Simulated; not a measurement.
# What r²SCAN and CCSD(T) cost for CF2Si

CF2Si has 4 atoms, and is taken here with a charge of −1 and with spin multiplicity 2. A run at the CCSD(T)/def2-SVPD level (90 basis functions) needed 97 s, on 1 thread of an AMD EPYC (Zen 3). Every run below took under five minutes.

Neighbour distances: Si–C 1.79 Å, C–F 1.42 Å. Single points, computed with an electronic-structure code. Settings: unrestricted. Each run used 1 thread of an AMD EPYC (Zen 3).

| Method | Basis | Energy (hartree) | Correlation energy (hartree) | Wall time | Notes |
| --- | --- | --- | --- | --- | --- |
| MP2 | def2-TZVPPD (165 functions) | −526.44784 | −0.73563 | 1.7 min | 8 frozen orbitals |
| CCSD(T) | def2-SVPD (90 functions) | −525.97498 | −0.64551 | 97 s | 8 frozen orbitals |

No cost ratio is given, since the runs differ in settings. ⟨S²⟩ of the unrestricted determinant reaches 1.33, against 0.75 for a pure spin state. The T1 diagnostic reaches 0.051, so coupled cluster is less dependable here than usual.

Another geometry was used too. Neighbour distances: Si–C 1.76 Å, C–F 1.45 Å. Single point, computed with an electronic-structure code. Settings: def2-SVPD (90 functions); unrestricted; no search from other starts. r²SCAN-D4 took 11 s on 1 thread of an AMD EPYC (Zen 3). Result: energy −526.83566 hartree.

The highest filled level lies above zero in at least one run, where the extra charge is then held only by the finite basis.

The CCSD(T)/def2-SVPD run was launched with `dft run input.yaml --threads 1 --pin off --max-ram 2610MiB --events-out events.jsonl --progress --plain --runs-dir runs`.

Times are wall-clock times, each measured once on a host shared with other jobs, which makes it rough. The times of the program are those of a development build of December 2026. Unless noted, its times include a search for a lower state from other starts. Results belong to these settings; their convergence is not shown here.
